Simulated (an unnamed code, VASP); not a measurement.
How long does r²SCAN take for SrTa2As4?

The system is a crystal of composition SrTa2As4. A relaxation of cell and atoms at the r²SCAN+rVV10 level (7 atoms, 4×4×4 k mesh) took 80 min in VASP, with 1 MPI rank on an AMD EPYC (Zen 5).

Starting cell: 7 atoms, space group P-42m, edges of 5.331, 5.331 and 7.009 Å, angles of 90°, 28.45 Å³ per atom. Relaxation of cell and atoms, run with VASP 6.6.1. Settings: plane waves to 550 eV with PAW (As, Sr_sv, Ta_pv); a 4×4×4 k mesh; no spin polarisation. r²SCAN+rVV10 took 80 min with 1 MPI rank on an AMD EPYC (Zen 5). Result: relaxed volume 30.18 Å³/atom, gap 0.52 eV.

The time of r²SCAN+rVV10 includes a first relaxation with PBE, which took 11 min.

Starting cell: 7 atoms, space group P-42m, edges of 5.601, 5.601 and 5.778 Å, angles of 90°, 25.89 Å³ per atom. Relaxation of cell and atoms, computed with the unnamed code. Settings: plane waves to 420 eV with PAW; a 4×4×4 k mesh; no spin polarisation; PBEsol. Result: relaxed volume 28.45 Å³/atom, gap 0.27 eV.

Each step of the r²SCAN+rVV10 run was launched with:
    mpirun -np 1 vasp_std > vasp.out

Each time is the wall time of a single run on a host shared with other jobs, which makes it rough. The unnamed code was a development build of December 2026. Gaps are read on the k mesh, which can miss the band edges. Results belong to these settings; their convergence is not shown here.
